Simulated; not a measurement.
# CHGaOZn at 2 levels of theory: results, times and hardware

CHGaOZn has 5 atoms, and is taken here as neutral and with spin multiplicity 1. A run at the CCSD(T)/def2-TZVP level (164 basis functions) needed 79 s, on 2 threads of an AMD EPYC 7R43 (Zen 3). Every run below took under five minutes.

Neighbour distances: Zn–Ga 2.63 Å, Ga–C 2.30 Å, C–O 1.14 Å, Ga–H 1.69 Å. Single points, computed with an electronic-structure code. Each run used 2 threads of an AMD EPYC 7R43 (Zen 3).
- PBE0 (def2-TZVPD, 191 functions; also forces): 6.0 s; energy −3817.56028 hartree, HOMO–LUMO gap 3.66 eV, dipole 1.44 D
- CCSD(T) (def2-TZVP, 164 functions; 16 frozen orbitals): 79 s; energy −3815.59212 hartree, correlation energy −1.22134 hartree

No ratio is drawn from the two times, since the runs differ in settings.

The CCSD(T)/def2-TZVP run was launched with `dft run input.yaml --threads 2 --pin off --max-ram 4350MiB --events-out events.jsonl --progress --plain --runs-dir runs`.

Each time is the wall time of a single run on a host shared with other jobs, which makes it rough. The times of the program are those of a development build of December 2026. Unless noted, its times include a search for a lower state from other starts. The results hold for the settings shown, and need not be converged.
